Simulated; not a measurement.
# Timings for C8H20O4Sn: PBE, PBE0 and more

C8H20O4Sn has 33 atoms, and is taken here as neutral and with spin multiplicity 3, which need not be its ground state. A run at the PBE0-D4/def2-SVP level (294 basis functions) needed 48 s, on 4 threads of an Arm Neoverse V2. Every run below took under a minute.

Neighbour distances: Sn–O 2.00 Å, C–O 1.43 Å, C–C 1.52 Å, C–H 1.11 to 1.12 Å. Single points, run with an electronic-structure code. Settings: def2-SVP (294 functions); unrestricted; no search from other starts; core potential. Hardware for each run: 4 threads of an Arm Neoverse V2.
- PBE-D4 (started from an earlier run): 14 s; energy −830.78059 hartree
- r²SCAN-D4 (started from an earlier run): 32 s; energy −831.23881 hartree
- PBE0-D4: 48 s; energy −830.80398 hartree

No ratio to PBE-D4 is drawn for r²SCAN-D4 or PBE0-D4, because of different settings or a start from an earlier run.

The PBE0-D4 run was launched with `dft run in.yaml --threads 4 --pin off --events-out ev --progress --plain --max-ram 6963MiB`.

Each time is the wall time of a single run on a shared host, where other jobs can slow it. The program was a development build of December 2026, and later builds may differ in speed. Results belong to these settings; their convergence is not shown here.
